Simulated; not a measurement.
Ga2Pb3Ge4O14 at 2 levels of theory: results, times and hardware

The system is a periodic cell of composition Ga2Pb3Ge4O14. A run at the r²SCAN level (23 atoms, 3×3×5 k mesh) needed 3.1 min, on 1 thread of an Arm Neoverse V1.

Cell: 23 atoms, space group P321, edges of 8.542, 8.542 and 5.011 Å, angles of 90°, 90° and 120°, 13.77 Å³ per atom. Single points with forces, stress, populations and field gradients, run with an electronic-structure code. Settings: a 3×3×5 k mesh; no spin polarisation. Each run used 1 thread of an Arm Neoverse V1.

Method  Basis        Gap (eV)  Pressure (GPa)  Largest force (eV/Å)  Wall time
PBE     PAW, 420 eV  2.28      0.0             0.120                 96 s
r²SCAN  PAW, 500 eV  2.61      −5.9            0.427                 3.1 min

No ratio is drawn from the two times, since the runs differ in settings.

The r²SCAN run was launched with:
    dft run input.yaml --threads 1 --pin off --max-ram 2560MiB --backend cpu --events-out ev --progress --plain --runs-dir out

Each time is the wall time of a single run on a shared host, where other jobs can slow it. The program was a development build of December 2026, and later builds may differ in speed. Gaps are read on the k mesh, which can miss the band edges. Results belong to these settings; their convergence is not shown here.
